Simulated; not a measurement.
# C4H8BCl at 3 levels of theory: results, times and hardware

C4H8BCl (SMILES ClBC1CCC1) has 14 atoms, and is taken here as neutral and with spin multiplicity 1. A run at the CCSD(T)/def2-SVP level (128 basis functions) needed 34 s, on 2 threads of an Intel Xeon at 2.7 GHz. Every run below took under a minute.

Neighbour distances include: B–Cl 1.77 Å, C–C 1.55 to 1.59 Å, B–C 1.55 Å, C–H 1.11 Å. Single points, computed with an electronic-structure code. Each run used 2 threads of an Intel Xeon at 2.7 GHz.

| Method | Basis | Energy (hartree) | Correlation energy (hartree) | Wall time | Notes |
| --- | --- | --- | --- | --- | --- |
| MP2 | def2-TZVPP (309 functions) | −641.36238 | −0.96856 | 19 s | 10 frozen orbitals |
| CCSD(T) | def2-SVP (128 functions) | −640.91536 | −0.87009 | 34 s | 10 frozen orbitals |

No ratio is drawn from the two times, since the runs differ in settings.

Another geometry was used too. Neighbour distances include: B–Cl 1.69 Å, C–C 1.53 to 1.55 Å, B–C 1.58 Å, C–H 1.09 to 1.10 Å. Single point, computed with an electronic-structure code. Settings: def2-SVP (128 functions); no search from other starts. r²SCAN-D4 took 3.3 s on 2 threads of an Intel Xeon at 2.7 GHz. Result: energy −641.87043 hartree.

The CCSD(T)/def2-SVP run was launched with `dft run input.yaml --threads 2 --pin off --max-ram 4350MiB --events-out events.jsonl --progress --plain --runs-dir runs`.

Each time is the wall time of a single run on a host shared with other jobs, which makes it rough. The times of the program are those of a development build of December 2026. Unless noted, its times include a search for a lower state from other starts. The results hold for the settings shown, and need not be converged.
